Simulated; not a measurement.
# Timings for CH5Si2: HF and r²SCAN

CH5Si2 (SMILES [Si]C[SiH3]) has 8 atoms, and is taken here as neutral and with spin multiplicity 2. A run at the r²SCAN-D4/def2-SVP level (75 basis functions) needed 5.4 s, on 1 thread of an Arm Neoverse V2. Every run below took under ten seconds.

Neighbour distances: Si–C 1.90 to 1.93 Å, Si–H 1.47 Å, C–H 1.09 to 1.10 Å. Single points, run with an electronic-structure code. Settings: unrestricted. Hardware for each run: 1 thread of an Arm Neoverse V2.
- r²SCAN-D4 (def2-SVP, 75 functions; no search from other starts): 5.4 s; energy −619.71262 hartree
- HF (STO-3G, 28 functions): 0.32 s; energy −611.43907 hartree

No cost ratio is given, since the runs differ in settings.

The r²SCAN-D4/def2-SVP run was launched with `dft run input.yaml --threads 1 --pin off --max-ram 2610MiB --events-out events.jsonl --progress --plain --runs-dir runs`.

Times are wall-clock times, each measured once on a shared host, where other jobs can slow it. The times of the program are those of a development build of December 2026. Unless noted, its times include a search for a lower state from other starts. The results hold for the settings shown, and need not be converged.
